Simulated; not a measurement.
# CH3BeFO at 2 levels of theory: results, times and hardware

CH3BeFO has 7 atoms, and is taken here as neutral and with spin multiplicity 1. A run at the r²SCAN-D4/def2-SVP level (66 basis functions) finished in 1.1 s, on 1 thread of an Arm Neoverse V2. Every run below took under ten seconds.

Neighbour distances: C–O 1.27 Å, Be–F 1.39 Å, Be–O 1.40 Å, C–H 1.13 Å. No bond of normal length joins CHBeFO, H and H, which come within 0.80 Å. Single points, run with an electronic-structure code. Hardware for each run: 1 thread of an Arm Neoverse V2.

| Method | Basis | Energy (hartree) | Wall time | Notes |
| --- | --- | --- | --- | --- |
| r²SCAN-D4 | def2-SVP (66 functions) | −229.38620 | 1.1 s | no search from other starts |
| HF | STO-3G (23 functions) | −225.42029 | 0.14 s |  |

No cost ratio is given, since the runs differ in settings.

The r²SCAN-D4/def2-SVP run was launched with `dft run input.yaml --threads 1 --pin off --max-ram 2610MiB --events-out events.jsonl --progress --plain --runs-dir runs`.

Each time is the wall time of a single run on a host shared with other jobs, which makes it rough. The program was a development build of December 2026, and later builds may differ in speed. Unless noted, its times include a search for a lower state from other starts. The results hold for the settings shown, and need not be converged.
